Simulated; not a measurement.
# What HF and r²SCAN cost for C2H10Si3

C2H10Si3 (SMILES [SiH3][SiH]1CC[SiH2]1) has 15 atoms, and is taken here as neutral and with spin multiplicity 1. A run at the r²SCAN-D4/def2-SVP level (132 basis functions) finished in 5.7 s, on 2 threads of an Arm Neoverse N1. Every run below took under ten seconds.

Neighbour distances include: Si–Si 2.31 to 2.34 Å, Si–C 1.92 to 1.93 Å, C–C 1.54 Å, Si–H 1.46 to 1.48 Å. Single points, computed with an electronic-structure code. Each run used 2 threads of an Arm Neoverse N1.

| Method | Basis | Energy (hartree) | Wall time | Notes |
| --- | --- | --- | --- | --- |
| r²SCAN-D4 | def2-SVP (132 functions) | −950.21516 | 5.7 s | no search from other starts |
| HF | STO-3G (47 functions) | −937.46773 | 0.40 s |  |

No cost ratio is given, since the runs differ in settings.

The r²SCAN-D4/def2-SVP run was launched with `dft run input.yaml --threads 2 --pin off --max-ram 4350MiB --events-out events.jsonl --progress --plain --runs-dir runs`.

Each time is the wall time of a single run on a host shared with other jobs, which makes it rough. The program was a development build of December 2026, and later builds may differ in speed. Unless noted, its times include a search for a lower state from other starts. The results hold for the settings shown, and need not be converged.
